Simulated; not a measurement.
# The cost of calculations on Si48C49

The system is a supercell of composition Si48C49 with a charge of −2 per cell. A run at the HSE06 level (97 atoms, 1×1×1 shifted k mesh) took 16 s, on one NVIDIA H100 GPU and 4 threads of an AMD EPYC 7R13 (Zen 3), building on an earlier run. Every run below took under a minute.

Cell: 97 atoms, edges of 10.718, 10.718 and 10.129 Å, angles of 90°, 90° and 120°, 10.39 Å³ per atom. Single points with forces, computed with an electronic-structure code. Settings: a 1×1×1 shifted k mesh; no spin polarisation. Each run used one NVIDIA H100 GPU and 4 threads of an AMD EPYC 7R13 (Zen 3).
- PBE (plane waves to 420 eV with PAW (an earlier set); started from an earlier run): 1.8 s; gap 1.37 eV, largest force 0.023 eV/Å
- r²SCAN (plane waves to 500 eV with PAW (an earlier set)): 2.3 s; gap 1.59 eV, largest force 0.437 eV/Å
- HSE06 (plane waves to 420 eV with PAW (an earlier set); started from an earlier run; also populations and analysis of states): 16 s; gap 2.06 eV, largest force 0.454 eV/Å

No ratio to PBE is drawn for r²SCAN or HSE06, since the runs differ in settings. The gap is 0.69 eV wider with HSE06 than with PBE.

Each time is the wall time of a single run on a host shared with other jobs, which makes it rough. Other jobs may have used the GPU too. The program was a development build of December 2026, and later builds may differ in speed. Gaps lie between the cell's highest filled and lowest empty level on the k mesh. Results belong to these settings; their convergence is not shown here.
